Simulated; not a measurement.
How long does CCSD(T) take for BAsH6?

BAsH6 has 8 atoms, and is taken here with a charge of +1 and with spin multiplicity 2. A run at the CCSD(T)/def2-TZVPP level (163 basis functions) finished in 87 s, on 4 threads of an Arm Neoverse V1.

Neighbour distances: B–As 2.05 Å, As–H 1.51 Å, B–H 1.21 Å. Single points, computed with an electronic-structure code. Settings: unrestricted. Each one ran with 4 threads of an Arm Neoverse V1.

Method     Basis                       Energy (hartree)  Correlation energy (hartree)  Wall time  Notes
PBE-D4     def2-TZVPP (163 functions)  −2263.51752       –                             7.0 s
r²SCAN-D4  def2-TZVPP (163 functions)  −2263.87545       –                             15 s
B3LYP-D4   def2-TZVPP (163 functions)  −2263.96153       –                             11 s
PBE0-D4    def2-TZVPP (163 functions)  −2263.58923       –                             6.0 s
ωB97M-V    def2-TZVPP (163 functions)  −2263.72754       –                             52 s
B2PLYP     def2-TZVPP (163 functions)  −2263.48422       –                             13 s       10 frozen orbitals
MP2        def2-QZVPP (326 functions)  −2262.68673       −0.67752                      63 s       10 frozen orbitals
CCSD(T)    def2-TZVPP (163 functions)  −2262.40192       −0.43983                      87 s       10 frozen orbitals

No ratio to PBE-D4/def2-TZVPP is drawn for the higher levels, because of different settings or searches for a lower state. The T1 diagnostic reaches 0.045, so coupled cluster is less dependable here than usual.

The CCSD(T)/def2-TZVPP run was launched with:
    dft run in.yaml --threads 4 --pin off --events-out ev --progress --plain --max-ram 10444MiB

Each time is the wall time of a single run on a shared host, where other jobs can slow it. The program was a development build of December 2026, and later builds may differ in speed. Unless noted, its times include a search for a lower state from other starts. Results belong to these settings; their convergence is not shown here.
